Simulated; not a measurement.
# CH2Cl3V at 4 levels of theory: results, times and hardware

CH2Cl3V has 7 atoms, and is taken here as neutral and with spin multiplicity 3, which need not be its ground state. A run at the PBE0-D4/def2-TZVP level (199 basis functions) finished in 10 s, on 4 threads of an Arm Neoverse V2.

Neighbour distances: V–Cl 2.12 to 2.16 Å, V–C 1.74 Å, C–H 1.10 Å. Single points, run with an electronic-structure code. Settings: no search from other starts. Hardware for each run: 4 threads of an Arm Neoverse V2.

| Method | Basis | Energy (hartree) | Dipole (D) | Wall time | Notes |
| --- | --- | --- | --- | --- | --- |
| PBE-D4 | def2-TZVP (199 functions) | −2363.23841 | – | 4.3 s | unrestricted; started from an earlier run |
| r²SCAN-D4 | def2-TZVP (199 functions) | −2363.93164 | – | 11 s | unrestricted; started from an earlier run |
| HSE06-D3(BJ) | def2-SVPD (151 functions) | −2362.68546 | 2.96 | 7.5 s | restricted open-shell; also forces |
| PBE0-D4 | def2-TZVP (199 functions) | −2363.33921 | – | 10 s | unrestricted |

No ratio to PBE-D4/def2-TZVP is drawn for r²SCAN-D4/def2-TZVP, HSE06-D3(BJ)/def2-SVPD or PBE0-D4/def2-TZVP, because of different settings or a start from an earlier run.

The PBE0-D4/def2-TZVP run was launched with `dft run in.yaml --threads 4 --pin off --events-out ev --progress --plain --max-ram 3916MiB`.

Times are wall-clock times, each measured once on a shared host, where other jobs can slow it. The times of the program are those of a development build of December 2026. The results hold for the settings shown, and need not be converged.
